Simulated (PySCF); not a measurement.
# How long does TPSSh take for C5H7LaS2?

C5H7LaS2 has 15 atoms, and is taken here as neutral and with spin multiplicity 1. A run at the TPSSh level (174 basis functions) took 14 s in PySCF, on 4 threads of an Intel Xeon 6975P-C (Granite Rapids), building on an earlier run.

Neighbour distances include: La–S 2.72 to 2.76 Å, La–C 2.77 to 2.84 Å, C–C 1.41 to 1.42 Å, S–H 1.35 to 1.36 Å. Single points with forces, computed with PySCF 2.14.0. Settings: La lcecp-1-SVP with ECP46, C def2-SVP, H def2-SVP, S def2-SVP (174 functions); density fitting; started from an earlier run. Each run used 4 threads of an Intel Xeon 6975P-C (Granite Rapids).

| Method | Energy (hartree) | HOMO–LUMO gap (eV) | Dipole (D) | Wall time |
| --- | --- | --- | --- | --- |
| r²SCAN | −1022.31206 | 3.38 | 1.53 | 14 s |
| TPSSh | −1022.52914 | 3.86 | 1.81 | 14 s |

No ratio is drawn from the two times, because of a start from an earlier run.

The TPSSh run was launched with `OMP_NUM_THREADS=4 python run.py`.

Times are wall-clock times, each measured once on a shared host, where other jobs can slow it. Results belong to these settings; their convergence is not shown here.
